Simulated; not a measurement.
# Timings for C4Si2: PBE, PBE0 and more

C4Si2 has 6 atoms, and is taken here as neutral and with spin multiplicity 1. A run at the PBE0-D4/def2-TZVP level (198 basis functions) needed 29 s, on 4 threads of an Arm Neoverse V2. Every run below took under a minute.

Neighbour distances: Si–C 1.79 Å, C–C 1.27 to 1.33 Å. Single points, computed with an electronic-structure code. Settings: def2-TZVP (198 functions); no search from other starts. Each run used 4 threads of an Arm Neoverse V2.

| Method | Energy (hartree) | HOMO–LUMO gap (eV) | Wall time | Notes |
| --- | --- | --- | --- | --- |
| PBE-D4 | −730.78031 | – | 3.7 s | started from an earlier run |
| LC-ωPBE | −730.84972 | 4.91 | 7.5 s | started from an earlier run |
| PBE0-D4 | −730.80736 | 1.09 | 29 s |  |

No ratio to PBE-D4 is drawn for LC-ωPBE or PBE0-D4, because of different settings or a start from an earlier run.

The PBE0-D4 run was launched with `dft run in.yaml --threads 4 --pin off --events-out ev --progress --plain --max-ram 8704MiB`.

Times are wall-clock times, each measured once on a shared host, where other jobs can slow it. The times of the program are those of a development build of December 2026. The results hold for the settings shown, and need not be converged.
